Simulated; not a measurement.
# PHF2: results and run times by method

PHF2 has 4 atoms, and is taken here with a charge of +1 and with spin multiplicity 4, which need not be its ground state. A run at the CCSDT(Q)/cc-pVDZ level (51 basis functions) needed 28 s, on one NVIDIA H100 GPU and 2 threads of an AMD EPYC 7R13 (Zen 3). Every run below took under a minute.

Neighbour distances: P–F 1.63 Å, P–H 1.40 Å. Single points, computed with an electronic-structure code. Settings: cc-pVDZ (51 functions).

| Method | Energy (hartree) | Correlation energy (hartree) | Wall time | Hardware | Notes |
| --- | --- | --- | --- | --- | --- |
| PBE | −540.74092 | – | 4.8 s | 1 thread, AMD EPYC 7R13 (Zen 3) | unrestricted |
| r²SCAN | −540.97566 | – | 14 s | 1 thread, AMD EPYC 7R13 (Zen 3) | unrestricted |
| HF | −539.65210 | – | 1.8 s | 1 thread, AMD EPYC 7R13 (Zen 3) | unrestricted |
| B3LYP | −541.08062 | – | 1.6 s | 1 thread, AMD EPYC 7R13 (Zen 3) | unrestricted |
| PBE0 | −540.74771 | – | 1.8 s | 1 thread, AMD EPYC 7R13 (Zen 3) | unrestricted |
| ωB97M-V | −540.97708 | – | 6.0 s | 1 thread, AMD EPYC 7R13 (Zen 3) | unrestricted |
| B2PLYP | −540.78506 | – | 3.5 s | 1 thread, AMD EPYC 7R13 (Zen 3) | 7 frozen orbitals; unrestricted |
| RPA@PBE | −540.35186 | −0.77520 | 6.0 s | 1 thread, AMD EPYC 7R13 (Zen 3) | 7 frozen orbitals; unrestricted |
| CCSD(T) | −540.13570 | −0.52323 | 18 s | 1 thread, AMD EPYC 7R13 (Zen 3) | 7 frozen orbitals; restricted open-shell |
| CCSDT(Q) | −540.13911 | −0.52663 | 28 s | 1 × NVIDIA H100 + 2 threads, AMD EPYC 7R13 (Zen 3) | 7 frozen orbitals; restricted open-shell |

No ratio to PBE is drawn for the higher levels, because of different hardware or settings or searches for a lower state. CCSDT(Q) lies 3.41 millihartree below CCSD(T). The T1 diagnostic reaches 0.055, so coupled cluster is less dependable here than usual.

The CCSDT(Q) run was launched with `dft run in.yaml --threads 2 --pin off --events-out ev --progress --plain --max-ram 16896MiB --backend cuda --devices 0, --max-vram 18GiB`.

Each time is the wall time of a single run on a shared host, where other jobs can slow it. Other jobs may have used the GPU too. The program was a development build of December 2026, and later builds may differ in speed. Unless noted, its times include a search for a lower state from other starts. Results belong to these settings; their convergence is not shown here.
